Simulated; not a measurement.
# SiH4SeS2: results and run times by method

SiH4SeS2 (SMILES SS[SiH2][SeH]) has 8 atoms, and is taken here as neutral and with spin multiplicity 1. A geometry optimisation at the CAM-B3LYP/def2-SVP level (106 basis functions) took 35 s, on 2 threads of an Arm Neoverse V2.

Neighbour distances at the start include: Si–Se 2.30 Å, S–S 2.12 Å, Si–S 2.18 Å, Se–H 1.49 Å. Geometry optimisations, run with an electronic-structure code. Settings: def2-SVP (106 functions). Hardware for each run: 1 thread of an Arm Neoverse V2.
- PBE-D4: 18 s; energy −3488.39846 hartree, dipole 0.87 D
- HF: 32 s; energy −3485.57375 hartree, dipole 0.96 D

No cost ratio is given, because of possibly different numbers of steps.

Neighbour distances at the start include: Si–Se 2.23 Å, S–S 2.13 Å, Si–S 2.12 Å, Se–H 1.55 Å. Geometry optimisation, run with an electronic-structure code. Settings: def2-SVP (106 functions). CAM-B3LYP took 35 s on 2 threads of an Arm Neoverse V2. Result: energy −3489.38231 hartree, dipole 0.86 D.

The CAM-B3LYP run was launched with `dft run input.yaml --threads 2 --pin off --max-ram 3072MiB --backend cpu --events-out ev --progress --plain --runs-dir out`.

Each time is the wall time of a single run on a host shared with other jobs, which makes it rough. The times of the program are those of a development build of December 2026. Unless noted, its times include a search for a lower state from other starts. Results belong to these settings; their convergence is not shown here.
